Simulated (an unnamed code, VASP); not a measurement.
# What PBE and r²SCAN cost for LuOs3Ge2

The system is a crystal of composition LuOs3Ge2. A run at the r²SCAN level (6 atoms, 7×7×10 k mesh) needed 49 min in VASP, with 1 MPI rank on an Intel Xeon Platinum 8259CL (Cascade Lake).

Cell: 6 atoms, space group P6/mmm, edges of 5.987, 5.987 and 3.363 Å, angles of 90°, 90° and 120°, 17.40 Å³ per atom. Single point with forces, stress and fields on a grid, run with VASP 6.6.1. Settings: plane waves to 520 eV with PAW (Ge_d, Lu, Os); a 7×7×10 k mesh; no spin polarisation. r²SCAN took 49 min with 1 MPI rank on an Intel Xeon Platinum 8259CL (Cascade Lake). Result: no gap, pressure 0.9 GPa.

The time of r²SCAN includes a first step with PBE, which took 12 min.

Another cell: 6 atoms, space group P6/mmm, edges of 5.955, 5.955 and 3.345 Å, angles of 90°, 90° and 120°, 17.12 Å³ per atom. Single point with forces and stress, computed with the unnamed code. Settings: plane waves to 420 eV with PAW; a 4×4×5 k mesh; no spin polarisation; PBE. Result: no gap, pressure 8.1 GPa.

Each step of the r²SCAN run was launched with `mpirun -np 1 vasp_std > vasp.out`.

Times are wall-clock times, each measured once on a host shared with other jobs, which makes it rough. The results hold for the settings shown, and need not be converged.
